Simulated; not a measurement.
# The cost of calculations on CH6Al

CH6Al has 8 atoms, and is taken here as neutral and with spin multiplicity 2. A geometry optimisation at the PBE0/def2-SVP level (62 basis functions) finished in 27 s, on 1 thread of an Arm Neoverse V1. Every run below took under a minute.

Neighbour distances at the start: Al–C 1.95 Å, Al–H 1.57 to 1.59 Å, C–H 1.10 Å. No bond of normal length joins CH5Al and H, which come within 1.86 Å. Geometry optimisation, computed with an electronic-structure code. Settings: def2-SVP (62 functions); unrestricted. PBE0 took 27 s on 1 thread of an Arm Neoverse V1. Result: energy −283.74531 hartree, dipole 0.77 D.

Neighbour distances at the start: Al–C 1.97 Å, Al–H 1.57 to 1.58 Å, C–H 1.09 to 1.10 Å. No bond of normal length joins CH5Al and H, which come within 1.87 Å. Geometry optimisation, computed with an electronic-structure code. Settings: def2-SVP (62 functions); unrestricted. HF took 6.3 s on 1 thread of an Arm Neoverse V2. Result: energy −283.07498 hartree, dipole 0.62 D.

The PBE0 run was launched with `dft run input.yaml --threads 1 --pin off --max-ram 2048MiB --backend cpu --events-out ev --progress --plain --runs-dir out`.

Each time is the wall time of a single run on a host shared with other jobs, which makes it rough. The times of the program are those of a development build of December 2026. Unless noted, its times include a search for a lower state from other starts. The results hold for the settings shown, and need not be converged.
